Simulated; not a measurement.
# How long does CCSD(T) take for CH3AlF2O?

CH3AlF2O has 8 atoms, and is taken here with a charge of −1 and with spin multiplicity 2. A run at the CCSD(T)/def2-SVP level (89 basis functions) finished in 17 s, on 1 thread of an AMD EPYC 9R45 (Zen 5). Every run below took under a minute.

Neighbour distances: Al–F 1.71 to 1.72 Å, Al–O 1.78 Å, C–O 1.37 Å, C–H 1.11 to 1.12 Å. Single points, run with an electronic-structure code. Settings: def2-SVP (89 functions); unrestricted. Hardware for each run: 1 thread of an AMD EPYC 9R45 (Zen 5).

| Method | Energy (hartree) | Correlation energy (hartree) | Wall time | Notes |
| --- | --- | --- | --- | --- |
| PBE | −556.65936 | – | 1.5 s |  |
| r²SCAN | −556.95563 | – | 3.3 s |  |
| HF | −555.13913 | – | 0.68 s |  |
| B3LYP | −557.14581 | – | 2.0 s |  |
| ωB97M-V | −557.00706 | – | 8.4 s |  |
| MP2 | −555.89532 | −0.75619 | 0.84 s | 9 frozen orbitals |
| CCSD(T) | −555.93483 | −0.79571 | 17 s | 9 frozen orbitals |

No ratio to PBE is drawn for the higher levels, because of different settings or searches for a lower state. MP2 gives 95 % of the correlation energy of CCSD(T).

The CCSD(T) run was launched with `dft run molecule.yaml --threads 1 --pin off --max-ram 3480MiB --events-out events.jsonl --progress --plain --runs-dir runs`.

Each time is the wall time of a single run on a host shared with other jobs, which makes it rough. The program was a development build of December 2026, and later builds may differ in speed. Unless noted, its times include a search for a lower state from other starts. The results hold for the settings shown, and need not be converged.
